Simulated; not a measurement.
# How long does r²SCAN take for C6H7Ga?

C6H7Ga (SMILES C#C[CH2][GaH][CH2]C#C) has 14 atoms, and is taken here as neutral and with spin multiplicity 1. A run at the r²SCAN-D4/def2-SVP level (151 basis functions) needed 8.4 s, on 2 threads of an Intel Xeon at 2.5 GHz (Skylake/Cascade Lake). Every run below took under ten seconds.

Neighbour distances: Ga–C 2.07 Å, C–C 1.20 to 1.44 Å, Ga–H 1.62 Å, C–H 1.05 to 1.10 Å. Single points, run with an electronic-structure code. Hardware for each run: 2 threads of an Intel Xeon at 2.5 GHz (Skylake/Cascade Lake).

| Method | Basis | Energy (hartree) | HOMO–LUMO gap (eV) | Wall time | Notes |
| --- | --- | --- | --- | --- | --- |
| r²SCAN-D4 | def2-SVP (151 functions) | −2156.97111 | 3.64 | 8.4 s | no search from other starts |
| HF | STO-3G (55 functions) | −2129.17530 | – | 6.9 s |  |

No cost ratio is given, since the runs differ in settings.

The r²SCAN-D4/def2-SVP run was launched with `dft run input.yaml --threads 2 --pin off --max-ram 5220MiB --events-out events.jsonl --progress --plain --runs-dir runs`.

Times are wall-clock times, each measured once on a host shared with other jobs, which makes it rough. The times of the program are those of a development build of December 2026. Unless noted, its times include a search for a lower state from other starts. The results hold for the settings shown, and need not be converged.
